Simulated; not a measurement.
# Hf7CuO16: results and run times by method

The system is a supercell of composition Hf7CuO16 with a charge of −2 per cell. A run at the HSE06 level (24 atoms, 1×1×1 shifted k mesh) needed 45 s, on 8 threads of an Intel Xeon Platinum 8559C (Emerald Rapids), building on an earlier run. Every run below took under a minute.

Cell: 24 atoms, edges of 7.471, 6.784 and 7.336 Å, angles of 63.8°, 65.7° and 61.7°, 11.83 Å³ per atom. Single points with forces, run with an electronic-structure code. Settings: a 1×1×1 shifted k mesh; spin-polarised; total moment held. Each run used 8 threads of an Intel Xeon Platinum 8559C (Emerald Rapids).

| Method | Basis | Gap (eV) | Largest force (eV/Å) | Net moment (μB) | Wall time | Notes |
| --- | --- | --- | --- | --- | --- | --- |
| PBE | PAW (an earlier set), 550 eV | 1.05 | 0.012 | 1.00 | 8.0 s |  |
| r²SCAN | PAW (an earlier set), 500 eV | 1.79 | 0.146 | 1.00 | 7.9 s |  |
| HSE06 | PAW (an earlier set), 420 eV | 3.94 | 0.253 | 1.00 | 45 s | started from an earlier run; also populations, field gradients and analysis of states |

No ratio to PBE is drawn for r²SCAN or HSE06, since the runs differ in settings.

The HSE06 run was launched with `dft run input.yaml --threads 8 --pin off --max-ram 18841MiB --backend cpu --events-out ev --progress --plain --runs-dir out`.

Each time is the wall time of a single run on a host shared with other jobs, which makes it rough. The times of the program are those of a development build of December 2026. With spin, its times can include a search for a lower state. Gaps lie between the cell's highest filled and lowest empty level on the k mesh. The 1×1×1 mesh is coarse, and a denser one would cost more. Results belong to these settings; their convergence is not shown here.
